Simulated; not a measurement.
# C6H9ClSi: results and run times by method

C6H9ClSi has 17 atoms, and is taken here as neutral and with spin multiplicity 3, which need not be its ground state. A run at the PBE0-D4/def2-TZVP level (314 basis functions) needed 12 s, on 4 threads of an Intel Xeon 6975P-C (Granite Rapids). Every run below took under a minute.

Neighbour distances: Si–Cl 2.10 Å, Si–C 1.88 Å, C–C 1.35 Å, C–H 1.10 to 1.11 Å. Single points, computed with an electronic-structure code. Settings: def2-TZVP (314 functions); unrestricted; no search from other starts. Each run used 4 threads of an Intel Xeon 6975P-C (Granite Rapids).
- PBE-D4 (started from an earlier run): 5.5 s; energy −983.06079 hartree
- r²SCAN-D4 (started from an earlier run): 9.0 s; energy −983.51548 hartree
- PBE0-D4: 12 s; energy −983.15551 hartree

No ratio to PBE-D4 is drawn for r²SCAN-D4 or PBE0-D4, because of different settings or a start from an earlier run.

The PBE0-D4 run was launched with `dft run in.yaml --threads 4 --pin off --events-out ev --progress --plain --max-ram 8704MiB`.

Each time is the wall time of a single run on a host shared with other jobs, which makes it rough. The program was a development build of December 2026, and later builds may differ in speed. Results belong to these settings; their convergence is not shown here.
